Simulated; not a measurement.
# The cost of calculations on C4H6BrN3

C4H6BrN3 (SMILES Cc1nnn(C)c1Br) has 14 atoms, and is taken here as neutral and with spin multiplicity 1. A run at the CCSD(T)/def2-SVP level (160 basis functions) finished in 66 s, on 4 threads of an Arm Neoverse V2. Every run below took under five minutes.

Neighbour distances include: C–Br 1.87 Å, N–N 1.31 to 1.35 Å, C–N 1.37 to 1.45 Å, C–C 1.40 to 1.49 Å. Single points, run with an electronic-structure code. Each run used 4 threads of an Arm Neoverse V2.

| Method | Basis | Energy (hartree) | Correlation energy (hartree) | Wall time | Notes |
| --- | --- | --- | --- | --- | --- |
| MP2 | def2-TZVPP (349 functions) | −2892.33506 | −1.55310 | 14 s | 16 frozen orbitals |
| CCSD(T) | def2-SVP (160 functions) | −2891.46671 | −1.36023 | 66 s | 16 frozen orbitals |

No ratio is drawn from the two times, since the runs differ in settings.

Another geometry was used too. Neighbour distances include: C–Br 1.87 Å, N–N 1.28 to 1.32 Å, C–N 1.34 to 1.43 Å, C–C 1.39 to 1.48 Å. Single point, run with an electronic-structure code. Settings: def2-SVP (160 functions); no search from other starts. r²SCAN-D4 took 3.0 s on 4 threads of an Arm Neoverse V2. Result: energy −2893.67796 hartree.

The CCSD(T)/def2-SVP run was launched with `dft run input.yaml --threads 4 --pin off --max-ram 7830MiB --events-out events.jsonl --progress --plain --runs-dir runs`.

Times are wall-clock times, each measured once on a shared host, where other jobs can slow it. The program was a development build of December 2026, and later builds may differ in speed. Unless noted, its times include a search for a lower state from other starts. The results hold for the settings shown, and need not be converged.
